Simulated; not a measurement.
# Nb2B3 at 3 levels of theory: results, times and hardware

The system is a crystal of composition Nb2B3. A relaxation of cell and atoms at the r²SCAN level (10 atoms, 12×12×12 k mesh) needed 4.2 min, on 4 threads of an Arm Neoverse V1. Every run below took under five minutes.

Starting cell: 10 atoms, space group Cmcm, edges of 9.931, 9.931 and 3.138 Å, angles of 90°, 90° and 160.7°, 10.21 Å³ per atom. Relaxations of cell and atoms, run with an electronic-structure code. Settings: a 12×12×12 k mesh; no spin polarisation.

| Method | Basis | Relaxed volume (Å³/atom) | Gap (eV) | Wall time | Hardware | Notes |
| --- | --- | --- | --- | --- | --- | --- |
| PBE | PAW, 420 eV | 10.14 | none | 4.2 min | 1 thread, Intel Xeon 6975P-C (Granite Rapids) |  |
| PBEsol | PAW, 420 eV | 9.93 | none | 1.9 min | 4 threads, Arm Neoverse V2 | also fields on a grid |
| r²SCAN | PAW, 500 eV | 10.08 | none | 4.2 min | 4 threads, Arm Neoverse V1 |  |

No ratio to PBE is drawn for r²SCAN, since the runs differ in hardware and settings.

The r²SCAN run was launched with `dft run input.yaml --threads 4 --pin off --max-ram 8192MiB --backend cpu --events-out ev --progress --plain --runs-dir out`.

Each time is the wall time of a single run on a host shared with other jobs, which makes it rough. The program was a development build of December 2026, and later builds may differ in speed. The results hold for the settings shown, and need not be converged.
